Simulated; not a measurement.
# The cost of calculations on Hf3Ge

The system is a crystal of composition Hf3Ge. A run at the r²SCAN level (8 atoms, 10×10×4 k mesh) finished in 1.8 min, on 1 thread of an Intel Xeon 6975P-C (Granite Rapids). Every run below took under five minutes.

Cell: 8 atoms, space group Cmcm, edges of 5.652, 5.652 and 8.563 Å, angles of 90°, 90° and 142.9°, 20.63 Å³ per atom. Single points with forces and stress, run with an electronic-structure code. Settings: a 10×10×4 k mesh; no spin polarisation. Each one ran with 1 thread of an Intel Xeon 6975P-C (Granite Rapids).

| Method | Basis | Gap (eV) | Pressure (GPa) | Largest force (eV/Å) | Wall time | Notes |
| --- | --- | --- | --- | --- | --- | --- |
| PBE | PAW, 420 eV | none | 0.0 | 0.004 | 3.3 min | also bands on a path, DOS, Bader charges, populations and fields on a grid |
| r²SCAN | PAW, 500 eV | none | −1.7 | 0.125 | 1.8 min |  |

No cost ratio is given, since the runs differ in settings.

The r²SCAN run was launched with `dft run input.yaml --threads 1 --pin off --max-ram 2560MiB --backend cpu --events-out ev --progress --plain --runs-dir out`.

Times are wall-clock times, each measured once on a shared host, where other jobs can slow it. The program was a development build of December 2026, and later builds may differ in speed. Results belong to these settings; their convergence is not shown here.
